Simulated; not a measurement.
# The cost of calculations on C2HGeN

C2HGeN (SMILES [NH+]#C[C]#[Ge]) has 5 atoms, and is taken here with a charge of +1 and with spin multiplicity 2. A run at the CCSD(T)/def2-SVP level (79 basis functions) finished in 15 s, on 2 threads of an Arm Neoverse V1. Every run below took under a minute.

Neighbour distances: Ge–C 1.85 Å, C–N 1.20 Å, C–C 1.30 Å, N–H 1.02 Å. Single points, run with an electronic-structure code. Settings: unrestricted. Each one ran with 2 threads of an Arm Neoverse V1.
- PBE0 (def2-TZVPD, 174 functions; also forces): 25 s; energy −2207.80328 hartree
- MP2 (def2-TZVPP, 155 functions; 12 frozen orbitals): 47 s; energy −2206.48022 hartree, correlation energy −0.64760 hartree
- CCSD(T) (def2-SVP, 79 functions; 12 frozen orbitals): 15 s; energy −2206.02462 hartree, correlation energy −0.60789 hartree

No ratio to PBE0/def2-TZVPD is drawn for MP2/def2-TZVPP or CCSD(T)/def2-SVP, since the runs differ in settings.

Another geometry was used too. Neighbour distances: Ge–C 1.86 Å, C–N 1.18 Å, C–C 1.31 Å, N–H 1.00 Å. Single point, computed with an electronic-structure code. Settings: def2-SVP (79 functions); unrestricted; no search from other starts. r²SCAN-D4 took 21 s on 2 threads of an Arm Neoverse V1. Result: energy −2207.73194 hartree.

The CCSD(T)/def2-SVP run was launched with `dft run input.yaml --threads 2 --pin off --max-ram 4350MiB --events-out events.jsonl --progress --plain --runs-dir runs`.

Times are wall-clock times, each measured once on a shared host, where other jobs can slow it. The times of the program are those of a development build of December 2026. Unless noted, its times include a search for a lower state from other starts. Results belong to these settings; their convergence is not shown here.
